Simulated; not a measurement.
# What PBE and CCSD(T) cost for B4O5

B4O5 has 9 atoms, and is taken here as neutral and with spin multiplicity 1. A run at the CCSD(T)/def2-SVP level (126 basis functions) finished in 12 s, on 4 threads of an Intel Xeon Platinum 8488C (Sapphire Rapids), building on an earlier run. Every run below took under a minute.

Neighbour distances: O–O 1.48 Å, B–O 1.22 to 1.37 Å. Single points, computed with an electronic-structure code. Settings: no search from other starts. Each one ran with 4 threads of an Intel Xeon Platinum 8488C (Sapphire Rapids).

| Method | Basis | Energy (hartree) | Correlation energy (hartree) | HOMO–LUMO gap (eV) | Dipole (D) | Wall time | Notes |
| --- | --- | --- | --- | --- | --- | --- | --- |
| PBE-D4 | def2-TZVP (279 functions) | −475.21885 | – | 1.78 | 0.55 | 2.2 s | started from an earlier run; also forces |
| B97M-V | def2-TZVP (279 functions) | −475.69574 | – | 2.65 | – | 4.7 s | started from an earlier run |
| r²SCAN-D4 | def2-TZVP (279 functions) | −475.50517 | – | 2.26 | – | 2.9 s | started from an earlier run |
| HF | STO-3G (45 functions) | −466.80319 | – | 13.49 | – | 0.15 s |  |
| HSE06-D4 | def2-TZVP (279 functions) | −475.18871 | – | 3.57 | – | 2.9 s | started from an earlier run |
| PBE0-D4 | def2-TZVP (279 functions) | −475.21107 | – | 4.36 | – | 2.9 s | started from an earlier run |
| B2PLYP | def2-TZVP (279 functions) | −475.43521 | – | – | – | 5.5 s | 9 frozen orbitals; started from an earlier run |
| MP2 | def2-TZVP (279 functions) | −474.76859 | −1.45325 | – | – | 4.0 s | 9 frozen orbitals; started from an earlier run |
| CCSD(T) | def2-SVP (126 functions) | −473.98617 | −1.24353 | – | – | 12 s | 9 frozen orbitals; started from an earlier run |

No ratio to PBE-D4/def2-TZVP is drawn for the higher levels, since the runs differ in settings.

The CCSD(T)/def2-SVP run was launched with `dft run in.yaml --threads 4 --pin off --events-out ev --progress --plain --max-ram 4787MiB`.

Times are wall-clock times, each measured once on a shared host, where other jobs can slow it. The program was a development build of December 2026, and later builds may differ in speed. The results hold for the settings shown, and need not be converged.
